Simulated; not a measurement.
# CH3PSi2 at 2 levels of theory: results, times and hardware

CH3PSi2 (SMILES [SiH2]=C[Si]#P) has 7 atoms, and is taken here as neutral and with spin multiplicity 1. A run at the r²SCAN-D4/def2-SVP level (83 basis functions) finished in 1.4 s, on 2 threads of an Intel Xeon Platinum 8259CL (Cascade Lake). Every run below took under ten seconds.

Neighbour distances: Si–P 2.01 Å, Si–C 1.77 to 1.84 Å, Si–H 1.46 Å, C–H 1.09 Å. Single points, run with an electronic-structure code. Hardware for each run: 2 threads of an Intel Xeon Platinum 8259CL (Cascade Lake).
- r²SCAN-D4 (def2-SVP, 83 functions; no search from other starts): 1.4 s; energy −959.72486 hartree, HOMO–LUMO gap 1.98 eV
- HF (STO-3G, 35 functions): 0.26 s; energy −947.02278 hartree

No ratio is drawn from the two times, since the runs differ in settings.

The r²SCAN-D4/def2-SVP run was launched with `dft run input.yaml --threads 2 --pin off --max-ram 4350MiB --events-out events.jsonl --progress --plain --runs-dir runs`.

Times are wall-clock times, each measured once on a host shared with other jobs, which makes it rough. The times of the program are those of a development build of December 2026. Unless noted, its times include a search for a lower state from other starts. Results belong to these settings; their convergence is not shown here.
